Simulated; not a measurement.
# The cost of calculations on C4GeN4O4

C4GeN4O4 has 13 atoms, and is taken here as neutral and with spin multiplicity 3, which need not be its ground state. A run at the PBE0-D4/def2-TZVP level (420 basis functions) took 72 s, on 4 threads of an Arm Neoverse V1. Every run below took under five minutes.

Neighbour distances: Ge–N 1.81 Å, C–O 1.18 Å, C–N 1.22 Å. Single points, run with an electronic-structure code. Settings: def2-TZVP (420 functions); unrestricted; no search from other starts. Each one ran with 4 threads of an Arm Neoverse V1.

| Method | Energy (hartree) | Wall time | Notes |
| --- | --- | --- | --- |
| PBE-D4 | −2748.54010 | 25 s | started from an earlier run |
| r²SCAN-D4 | −2749.20051 | 1.7 min | started from an earlier run |
| PBE0-D4 | −2748.52583 | 72 s |  |

No ratio to PBE-D4 is drawn for r²SCAN-D4 or PBE0-D4, because of different settings or a start from an earlier run.

The PBE0-D4 run was launched with `dft run in.yaml --threads 4 --pin off --events-out ev --progress --plain --max-ram 6963MiB`.

Times are wall-clock times, each measured once on a host shared with other jobs, which makes it rough. The times of the program are those of a development build of December 2026. The results hold for the settings shown, and need not be converged.
